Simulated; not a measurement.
How long does PBE0 take for C2H6Cl3InSe?

C2H6Cl3InSe has 13 atoms, and is taken here with a charge of +1 and with spin multiplicity 2. A run at the PBE0-D4/def2-TZVP level (307 basis functions) finished in 9.0 s, on one NVIDIA H100 GPU and 2 threads of an AMD EPYC 7R13 (Zen 3).

Neighbour distances: In–Se 2.77 Å, In–Cl 2.36 to 2.39 Å, C–Se 1.96 Å, C–H 1.10 Å. Single points, computed with an electronic-structure code. Settings: def2-TZVP (307 functions); unrestricted; no search from other starts; core potential. Hardware for each run: one NVIDIA H100 GPU and 2 threads of an AMD EPYC 7R13 (Zen 3).

Method   Energy (hartree)  Wall time  Notes
BLYP-D4  −4051.99037       16 s       started from an earlier run
PBE-D4   −4051.00261       14 s       started from an earlier run
PBE0-D4  −4051.18579       9.0 s

No ratio to PBE-D4 is drawn for PBE0-D4, since the runs differ in settings.

The PBE0-D4 run was launched with:
    dft run in.yaml --threads 2 --pin off --events-out ev --progress --plain --max-ram 32768MiB --backend cuda --devices 0, --max-vram 18GiB

Times are wall-clock times, each measured once on a shared host, where other jobs can slow it. Other jobs may have used the GPU too. The program was a development build of December 2026, and later builds may differ in speed. Results belong to these settings; their convergence is not shown here.
